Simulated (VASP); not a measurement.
# Timings for TlPO4: PBE and r²SCAN

The system is a crystal of composition TlPO4. A run at the r²SCAN level (12 atoms, 5×5×3 k mesh) finished in 7.2 min in VASP, with 1 MPI rank on an Intel Xeon Platinum 8488C (Sapphire Rapids). Every run below took under ten minutes.

Cell: 12 atoms, space group Cmcm, edges of 4.829, 4.829 and 7.071 Å, angles of 90°, 90° and 112.1°, 12.73 Å³ per atom. Single points with forces and stress, computed with VASP 6.6.1. Settings: a 5×5×3 k mesh; no spin polarisation. Each one ran with 1 MPI rank on an Intel Xeon Platinum 8488C (Sapphire Rapids).
- PBE (plane waves to 600 eV with PAW (O, P, Tl_d); also fields on a grid): 2.3 min; gap 0.95 eV, pressure 5.7 GPa, largest force 0.073 eV/Å
- r²SCAN (plane waves to 580 eV with PAW (O, P, Tl_d); also field gradients): 7.2 min; gap 1.42 eV, pressure −0.6 GPa, largest force 0.654 eV/Å

No ratio is drawn from the two times, since the runs differ in settings. The time of r²SCAN includes a first step with PBE, which took 1.8 min.

Each step of the r²SCAN run was launched with `mpirun -np 1 vasp_std > vasp.out`.

Times are wall-clock times, each measured once on a host shared with other jobs, which makes it rough. Gaps are read on the k mesh, which can miss the band edges. The results hold for the settings shown, and need not be converged.
